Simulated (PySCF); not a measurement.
# How long does B3LYP take for C2H8AlNSSi?

C2H8AlNSSi (SMILES [AlH3-][N+]#CCS[SiH3]) has 14 atoms, and is taken here as neutral and with spin multiplicity 1. A TDDFT calculation at the B3LYP/def2-SVPD level (199 basis functions) took 22 s in PySCF, on 1 thread of an Arm Neoverse V1. Every run below took under a minute.

Neighbour distances include: Si–S 2.07 Å, C–S 1.77 Å, Al–N 2.00 Å, C–N 1.17 Å. TDDFT calculation with polarisability, run with PySCF 2.14.0 (with in-house routines). Settings: def2-SVPD (199 functions); density fitting. B3LYP (5 singlets and 2 triplets) took 22 s on 1 thread of an Arm Neoverse V1. Result: lowest singlet excitation 4.12 eV, HOMO–LUMO gap 5.06 eV.

The geometry is the same as above. NMR calculation with field gradients, computed with PySCF 2.14.0 (with in-house routines). Settings: pcSseg-1 (163 functions); density fitting. PBE0 took 18 s on 1 thread of an Arm Neoverse V1. Result: mean C shielding 106.5 ppm, mean H shielding 27.22 ppm, HOMO–LUMO gap 5.56 eV.

Each time is the wall time of a single run on a shared host, where other jobs can slow it. The results hold for the settings shown, and need not be converged.
